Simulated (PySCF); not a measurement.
# Timings for C5H12OSi: KT2 and PBE0

C5H12OSi (SMILES CO[SiH]1CCCC1) has 19 atoms, and is taken here as neutral and with spin multiplicity 1. An NMR calculation at the PBE0/pcSseg-1 level (186 basis functions) took 25 s in PySCF, on 1 thread of an Arm Neoverse V2. Every run below took under a minute.

Neighbour distances include: Si–O 1.67 Å, Si–C 1.88 to 1.89 Å, C–O 1.40 Å, C–C 1.53 to 1.54 Å. NMR calculations, run with PySCF 2.14.0 (with in-house routines). Settings: pcSseg-1 (186 functions); density fitting. Each run used 1 thread of an Arm Neoverse V2.
- KT2: 34 s; mean C shielding 154.5 ppm, mean H shielding 29.07 ppm, HOMO–LUMO gap 6.34 eV
- PBE0 (continuum solvent, chloroform; also field gradients): 25 s; mean C shielding 157.4 ppm, mean H shielding 29.22 ppm, HOMO–LUMO gap 8.78 eV

No ratio is drawn from the two times, since the runs differ in settings.

Each time is the wall time of a single run on a shared host, where other jobs can slow it. Results belong to these settings; their convergence is not shown here.
